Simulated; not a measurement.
# C2H8AlFSi at 8 levels of theory: results, times and hardware

C2H8AlFSi has 13 atoms, and is taken here as neutral and with spin multiplicity 1. A run at the CCSD(T)/def2-TZVPP level (289 basis functions) needed 4.1 min, on 4 threads of an Arm Neoverse V1. Every run below took under five minutes.

Neighbour distances include: Al–F 1.88 Å, Si–C 1.90 Å, Al–C 1.96 Å, C–C 1.47 Å. Single points, computed with an electronic-structure code. Hardware for each run: 4 threads of an Arm Neoverse V1.

| Method | Basis | Energy (hartree) | Correlation energy (hartree) | HOMO–LUMO gap (eV) | Dipole (D) | Wall time | Notes |
| --- | --- | --- | --- | --- | --- | --- | --- |
| PBE-D4 | def2-TZVPP (289 functions) | −712.35655 | – | 4.57 | 2.50 | 3.3 s | also forces |
| r²SCAN-D4 | def2-TZVPP (289 functions) | −712.70921 | – | 5.20 | 2.55 | 6.5 s | also forces |
| B3LYP-D4 | def2-TZVPP (289 functions) | −712.92352 | – | 6.55 | 2.54 | 7.0 s | also forces |
| PBE0-D4 | def2-TZVPP (289 functions) | −712.42210 | – | 6.97 | – | 3.9 s |  |
| ωB97X-V | def2-TZVPP (289 functions) | −712.71317 | – | 11.51 | – | 11 s |  |
| B2PLYP | def2-TZVPP (289 functions) | −712.48150 | – | – | – | 7.5 s | 13 frozen orbitals |
| MP2 | def2-QZVPP (551 functions) | −711.63834 | −0.86634 | – | – | 32 s | 13 frozen orbitals |
| CCSD(T) | def2-TZVPP (289 functions) | −711.63998 | −0.89300 | – | – | 4.1 min | 13 frozen orbitals |

At the same numerical settings on the same kind of machine, r²SCAN-D4/def2-TZVPP took about 2.0 times as long as PBE-D4/def2-TZVPP, and B3LYP-D4/def2-TZVPP about 2.2 times. No ratio to PBE-D4/def2-TZVPP is drawn for the other higher levels, since the runs differ in settings.

The CCSD(T)/def2-TZVPP run was launched with `dft run in.yaml --threads 4 --pin off --events-out ev --progress --plain --max-ram 10444MiB`.

Each time is the wall time of a single run on a shared host, where other jobs can slow it. The times of the program are those of a development build of December 2026. Unless noted, its times include a search for a lower state from other starts. Results belong to these settings; their convergence is not shown here.
